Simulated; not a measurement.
ZnIn27P27 at 3 levels of theory: results, times and hardware

The system is a supercell of composition ZnIn27P27 with a charge of +2 per cell. A run at the HSE06 level (55 atoms, 1×1×1 shifted k mesh) finished in 30 s, on one NVIDIA H100 GPU and 2 threads of an AMD EPYC 7R13 (Zen 3), building on an earlier run.

Cell: 55 atoms, edges of 12.533 Å, angles of 60°, 25.31 Å³ per atom. Single points with forces, run with an electronic-structure code. Settings: no spin polarisation. Hardware for each run: one NVIDIA H100 GPU and 2 threads of an AMD EPYC 7R13 (Zen 3).

Method  Basis                         k mesh         Gap (eV)  Largest force (eV/Å)  Wall time  Notes
PBE     PAW (an earlier set), 420 eV  2×2×2 shifted  0.68      0.020                 14 s       started from an earlier run; also populations and analysis of states
r²SCAN  PAW (an earlier set), 500 eV  2×2×2 shifted  0.94      0.080                 18 s
HSE06   PAW (an earlier set), 420 eV  1×1×1 shifted  –         0.151                 30 s       started from an earlier run; also populations and analysis of states

No ratio to PBE is drawn for r²SCAN or HSE06, since the runs differ in settings. At one k point in this cell, the results of HSE06 may be off.

Times are wall-clock times, each measured once on a shared host, where other jobs can slow it. Other jobs may have used the GPU too. The times of the program are those of a development build of December 2026. Gaps lie between the cell's highest filled and lowest empty level on the k mesh. The results hold for the settings shown, and need not be converged.
